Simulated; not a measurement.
# AlSi2H4F2 at 3 levels of theory: results, times and hardware

AlSi2H4F2 has 9 atoms, and is taken here with a charge of +1 and with spin multiplicity 1. A run at the CCSD(T)/def2-SVP level (102 basis functions) took 5.7 s, on 2 threads of an Intel Xeon Platinum 8259CL (Cascade Lake). Every run below took under a minute.

Neighbour distances include: Si–Si 2.38 Å, Al–Si 2.49 to 2.63 Å, Si–F 1.77 Å, Al–F 2.02 Å. Single points, run with an electronic-structure code. Each run used 2 threads of an Intel Xeon Platinum 8259CL (Cascade Lake).
- PBE0 (def2-TZVPD, 245 functions; also forces): 15 s; energy −1022.90965 hartree, HOMO–LUMO gap 5.91 eV
- MP2 (def2-TZVPP, 244 functions; 17 frozen orbitals): 7.2 s; energy −1021.76238 hartree, correlation energy −0.79925 hartree
- CCSD(T) (def2-SVP, 102 functions; 17 frozen orbitals): 5.7 s; energy −1021.09066 hartree, correlation energy −0.67141 hartree

No ratio to PBE0/def2-TZVPD is drawn for MP2/def2-TZVPP or CCSD(T)/def2-SVP, since the runs differ in settings.

The CCSD(T)/def2-SVP run was launched with `dft run input.yaml --threads 2 --pin off --max-ram 4350MiB --events-out events.jsonl --progress --plain --runs-dir runs`.

Each time is the wall time of a single run on a host shared with other jobs, which makes it rough. The times of the program are those of a development build of December 2026. Unless noted, its times include a search for a lower state from other starts. Results belong to these settings; their convergence is not shown here.
